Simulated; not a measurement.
How long does PBE0 take for Cd9H24Se9?

Cd9H24Se9 has 42 atoms, and is taken here as neutral and with spin multiplicity 3, which need not be its ground state. A run at the PBE0-D4/def2-TZVP level (936 basis functions) finished in 64 s, on one NVIDIA H100 GPU and 11 threads of an AMD EPYC 7R13 (Zen 3).

Neighbour distances: Cd–Se 2.73 to 3.18 Å, Cd–H 1.68 to 1.69 Å, Se–H 1.47 Å. Single points, run with an electronic-structure code. Settings: def2-TZVP (936 functions); unrestricted; no search from other starts; density fitting; core potential. Hardware for each run: one NVIDIA H100 GPU and 11 threads of an AMD EPYC 7R13 (Zen 3).

Method   Energy (hartree)  Wall time  Notes
PBE-D4   −23135.11334      19 s       started from an earlier run
PBE0-D4  −23135.70826      64 s

No ratio is drawn from the two times, since the runs differ in settings.

The PBE0-D4 run was launched with:
    dft run in.yaml --threads 11 --pin off --events-out ev --progress --plain --max-ram 174080MiB --backend cuda --devices 0, --max-vram 75GiB

Times are wall-clock times, each measured once on a shared host, where other jobs can slow it. The times of the program are those of a development build of December 2026. The results hold for the settings shown, and need not be converged.
